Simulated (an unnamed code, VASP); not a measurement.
# Ca2GeSb2 at 2 levels of theory: results, times and hardware

The system is a crystal of composition Ca2GeSb2. A relaxation of cell and atoms at the r²SCAN+rVV10 level (5 atoms, 8×8×8 k mesh) needed 6.0 min in the unnamed code, on 2 threads of an AMD EPYC 7R13 (Zen 3).

Starting cell: 5 atoms, space group Immm, edges of 8.938 Å, angles of 148.9°, 155.2° and 40.1°, 30.84 Å³ per atom. Relaxation of cell and atoms, computed with the unnamed code. Further output: fields on a grid. Settings: plane waves to 500 eV with PAW; an 8×8×8 k mesh; no spin polarisation. r²SCAN+rVV10 took 6.0 min on 2 threads of an AMD EPYC 7R13 (Zen 3). Result: relaxed volume 33.77 Å³/atom, no gap.

The cell is the same as at the start above. Single point with forces and stress, run with VASP 6.6.1. Settings: plane waves to 500 eV with PAW (Ca_sv, Ge_d, Sb); a 6×6×6 k mesh; no spin polarisation; PBEsol, with 1 MPI rank on an AMD EPYC (Zen 5). Result: no gap, pressure 0.1 GPa, largest force 0.014 eV/Å.

The r²SCAN+rVV10 run was launched with `dft run input.yaml --threads 2 --pin off --max-ram 18432MiB --backend cpu --events-out ev --progress --plain --runs-dir out`.

Times are wall-clock times, each measured once on a host shared with other jobs, which makes it rough. The times of the unnamed code are those of a development build of December 2026. The results hold for the settings shown, and need not be converged.
